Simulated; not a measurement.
# C2H3GaO at 2 levels of theory: results, times and hardware

C2H3GaO has 7 atoms, and is taken here with a charge of −1 and with spin multiplicity 2. A run at the B3LYP5/aug-cc-pVTZ level (266 basis functions) took 4.2 min, on 2 threads of an Arm Neoverse V1. Every run below took under five minutes.

Neighbour distances include: Ga–C 1.88 to 1.91 Å, C–O 1.34 Å, C–C 1.36 Å, Ga–H 1.53 Å. Single points with forces, run with an electronic-structure code. Settings: unrestricted. Each one ran with 2 threads of an Arm Neoverse V1.

| Method | Basis | Energy (hartree) | Wall time |
| --- | --- | --- | --- |
| B3LYP5 | aug-cc-pVTZ (266 functions) | −2077.92997 | 4.2 min |
| ωB97X-V | ANO-RCC-VTZP (175 functions) | −2096.93115 | 88 s |

No cost ratio is given, since the runs differ in settings.

The B3LYP5/aug-cc-pVTZ run was launched with `dft run in.yaml --threads 2 --pin off --events-out ev --progress --plain --max-ram 4352MiB`.

Times are wall-clock times, each measured once on a shared host, where other jobs can slow it. The program was a development build of December 2026, and later builds may differ in speed. Unless noted, its times include a search for a lower state from other starts. Results belong to these settings; their convergence is not shown here.
